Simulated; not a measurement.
# How long does PBE0 take for Nb5?

Nb5 has 5 atoms, and is taken here as neutral and with spin multiplicity 2. A run at the PBE0-D4/def2-TZVP level (200 basis functions) needed 51 s, on 4 threads of an Arm Neoverse V1. Every run below took under five minutes.

Neighbour distances: Nb–Nb 2.19 to 2.77 Å. Single points, computed with an electronic-structure code. Settings: def2-TZVP (200 functions); unrestricted; no search from other starts; core potential. Hardware for each run: 4 threads of an Arm Neoverse V1.
- PBE-D4 (started from an earlier run): 33 s; energy −284.88017 hartree
- r²SCAN-D4 (started from an earlier run): 80 s; energy −284.83477 hartree
- PBE0-D4: 51 s; energy −284.60299 hartree

No ratio to PBE-D4 is drawn for r²SCAN-D4 or PBE0-D4, because of different settings or a start from an earlier run. ⟨S²⟩ of the unrestricted determinant reaches 1.70, against 0.75 for a pure spin state.

The PBE0-D4 run was launched with `dft run in.yaml --threads 4 --pin off --events-out ev --progress --plain --max-ram 4787MiB`.

Each time is the wall time of a single run on a shared host, where other jobs can slow it. The times of the program are those of a development build of December 2026. Results belong to these settings; their convergence is not shown here.
